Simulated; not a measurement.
# What r²SCAN and CCSD(T) cost for C4H2BrClN2

C4H2BrClN2 (SMILES Clc1ncc(Br)cn1) has 10 atoms, and is taken here as neutral and with spin multiplicity 1. A run at the CCSD(T)/def2-SVP level (144 basis functions) needed 74 s, on 2 threads of an Arm Neoverse V2. Every run below took under five minutes.

Neighbour distances include: C–Br 1.87 Å, C–Cl 1.72 Å, C–N 1.32 to 1.33 Å, C–C 1.40 Å. Single points, computed with an electronic-structure code. Hardware for each run: 2 threads of an Arm Neoverse V2.
- MP2 (def2-TZVPP, 304 functions; 20 frozen orbitals): 22 s; energy −3295.00920 hartree, correlation energy −1.46782 hartree
- CCSD(T) (def2-SVP, 144 functions; 20 frozen orbitals): 74 s; energy −3294.03289 hartree, correlation energy −1.26349 hartree

No cost ratio is given, since the runs differ in settings.

Another geometry was used too. Neighbour distances include: C–Br 1.89 Å, C–Cl 1.70 Å, C–N 1.32 Å, C–C 1.39 Å. Single point, computed with an electronic-structure code. Settings: def2-SVP (144 functions); no search from other starts. r²SCAN-D4 took 4.2 s on 2 threads of an Arm Neoverse V2. Result: energy −3296.64688 hartree, HOMO–LUMO gap 3.97 eV.

The CCSD(T)/def2-SVP run was launched with `dft run input.yaml --threads 2 --pin off --max-ram 5220MiB --events-out events.jsonl --progress --plain --runs-dir runs`.

Times are wall-clock times, each measured once on a shared host, where other jobs can slow it. The times of the program are those of a development build of December 2026. Unless noted, its times include a search for a lower state from other starts. Results belong to these settings; their convergence is not shown here.
